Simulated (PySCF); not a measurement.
# Timings for C3H9BrOSi3: CAM-B3LYP and PBE0

C3H9BrOSi3 (SMILES C#CC([SiH2]Br)[SiH2]O[SiH3]) has 17 atoms, and is taken here as neutral and with spin multiplicity 1. An NMR calculation at the PBE0/pcSseg-1 level (226 basis functions) took 33 s in PySCF, on 1 thread of an AMD EPYC 7R13 (Zen 3).

Neighbour distances include: Si–Br 2.23 Å, Si–O 1.65 to 1.66 Å, Si–C 1.89 to 1.91 Å, C–C 1.21 to 1.45 Å. TDDFT calculation with polarisability, run with PySCF 2.14.0 (with in-house routines). Settings: def2-SVPD (268 functions); density fitting; continuum solvent, water. CAM-B3LYP (6 singlets) took 62 s on 1 thread of an AMD EPYC 7R13 (Zen 3). Result: lowest singlet excitation 6.07 eV, HOMO–LUMO gap 9.32 eV.

The geometry is the same as above. NMR calculation, computed with PySCF 2.14.0 (with in-house routines). Settings: pcSseg-1 (226 functions); density fitting; continuum solvent, water. PBE0 took 33 s on 1 thread of an AMD EPYC 7R13 (Zen 3). Result: mean C shielding 128.1 ppm, mean H shielding 26.71 ppm, HOMO–LUMO gap 7.30 eV.

Times are wall-clock times, each measured once on a shared host, where other jobs can slow it. The results hold for the settings shown, and need not be converged.
